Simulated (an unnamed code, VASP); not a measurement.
# KSi16 at 2 levels of theory: results, times and hardware

The system is a supercell of composition KSi16 with a charge of +1 per cell. A relaxation of the atoms at the r²SCAN level (17 atoms, 2×2×2 k mesh) took 11 s in the unnamed code, on 8 threads of an Intel Xeon Platinum 8375C (Ice Lake).

Starting cell: 17 atoms, edges of 7.699 Å, angles of 60°, 18.98 Å³ per atom. Relaxation of the atoms, computed with the unnamed code. Settings: plane waves to 500 eV with PAW; a 2×2×2 k mesh; no spin polarisation. r²SCAN took 11 s on 8 threads of an Intel Xeon Platinum 8375C (Ice Lake). Result: gap 0.64 eV.

Another structure of this composition: 17 atoms, edges of 7.736 Å, angles of 60°, 19.26 Å³ per atom. Single point with forces and stress, computed with VASP 6.6.1. Settings: plane waves to 520 eV with PAW (K_sv, Si); a 2×2×2 k mesh; no spin polarisation; PBE. Result: largest force 0.037 eV/Å.

The r²SCAN run was launched with `dft run input.yaml --threads 8 --pin off --max-ram 20480MiB --backend cpu --events-out ev --progress --plain --runs-dir out`.

Times are wall-clock times, each measured once on a shared host, where other jobs can slow it. The times of the unnamed code are those of a development build of December 2026. Gaps lie between the cell's highest filled and lowest empty level on the k mesh. Results belong to these settings; their convergence is not shown here.
